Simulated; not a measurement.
# Timings for CH6Al2FNSi: B3LYP and B2GP-PLYP

CH6Al2FNSi has 12 atoms, and is taken here with a charge of +1 and with spin multiplicity 2. A run at the B2GP-PLYP/def2-TZVPP level (303 basis functions) finished in 94 s, on 4 threads of an Intel Xeon Platinum 8259CL (Cascade Lake). Every run below took under five minutes.

Neighbour distances include: Al–Si 2.53 Å, Si–F 1.46 Å, Si–N 1.61 Å, Al–N 1.59 Å. The geometry need not be a minimum. Single point with forces, run with an electronic-structure code. Settings: cc-pVDZ (126 functions); unrestricted. B3LYP took 4.7 s on 4 threads of an Intel Xeon Platinum 8259CL (Cascade Lake). Result: energy −970.31414 hartree.

Another geometry was used too. Neighbour distances include: Al–Si 2.25 Å, Si–F 1.86 Å, Si–N 1.65 Å, Al–N 1.88 Å. The geometry need not be a minimum. Single point with forces, computed with an electronic-structure code. Settings: def2-TZVPP (303 functions); unrestricted. B2GP-PLYP (18 frozen orbitals) took 94 s on 4 threads of an Intel Xeon Platinum 8259CL (Cascade Lake). Result: energy −969.75026 hartree.

The B2GP-PLYP/def2-TZVPP run was launched with `dft run in.yaml --threads 4 --pin off --events-out ev --progress --plain --max-ram 10444MiB`.

Times are wall-clock times, each measured once on a host shared with other jobs, which makes it rough. The program was a development build of December 2026, and later builds may differ in speed. Unless noted, its times include a search for a lower state from other starts. Results belong to these settings; their convergence is not shown here.
